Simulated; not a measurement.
# The cost of calculations on C5H7ClS

C5H7ClS (SMILES ClC=CC1CSC1) has 14 atoms, and is taken here as neutral and with spin multiplicity 1. A run at the r²SCAN-D4/def2-SVP level (141 basis functions) needed 2.2 s, on 4 threads of an Arm Neoverse V1.

Neighbour distances: C–Cl 1.72 Å, C–S 1.83 Å, C–C 1.32 to 1.54 Å, C–H 1.08 to 1.09 Å. Single points, run with an electronic-structure code. Each run used 4 threads of an Arm Neoverse V1.

| Method | Basis | Energy (hartree) | Wall time | Notes |
| --- | --- | --- | --- | --- |
| r²SCAN-D4 | def2-SVP (141 functions) | −1052.49987 | 2.2 s | no search from other starts |
| HF | STO-3G (50 functions) | −1038.81811 | 0.22 s |  |

No cost ratio is given, since the runs differ in settings.

The r²SCAN-D4/def2-SVP run was launched with `dft run input.yaml --threads 4 --pin off --max-ram 7830MiB --events-out events.jsonl --progress --plain --runs-dir runs`.

Each time is the wall time of a single run on a host shared with other jobs, which makes it rough. The program was a development build of December 2026, and later builds may differ in speed. Unless noted, its times include a search for a lower state from other starts. The results hold for the settings shown, and need not be converged.
